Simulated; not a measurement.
Timings for GeNH5Cl: PBE and CAM-B3LYP

GeNH5Cl has 8 atoms, and is taken here as neutral and with spin multiplicity 2. A geometry optimisation at the CAM-B3LYP/def2-SVP level (89 basis functions) finished in 58 s, on 4 threads of an Arm Neoverse V1. Every run below took under a minute.

Neighbour distances at the start: Ge–Cl 2.20 Å, Ge–H 1.53 Å, N–H 1.03 Å. No bond of normal length joins GeH3Cl and NH2, which come within 2.92 Å. Geometry optimisation, computed with an electronic-structure code. Settings: def2-SVP (89 functions); unrestricted. CAM-B3LYP took 58 s on 4 threads of an Arm Neoverse V1. Result: energy −2594.55991 hartree, dipole 3.24 D.

Neighbour distances at the start: Ge–Cl 2.21 Å, Ge–H 1.55 Å, N–H 1.05 Å. No bond of normal length joins GeH3Cl and NH2, which come within 2.93 Å. Geometry optimisation, run with an electronic-structure code. Settings: def2-SVP (89 functions); unrestricted. PBE-D4 took 42 s on 2 threads of an Arm Neoverse V2. Result: energy −2593.87396 hartree, dipole 3.83 D.

The CAM-B3LYP run was launched with:
    dft run input.yaml --threads 4 --pin off --max-ram 5120MiB --backend cpu --events-out ev --progress --plain --runs-dir out

Times are wall-clock times, each measured once on a host shared with other jobs, which makes it rough. The program was a development build of December 2026, and later builds may differ in speed. Unless noted, its times include a search for a lower state from other starts. The results hold for the settings shown, and need not be converged.
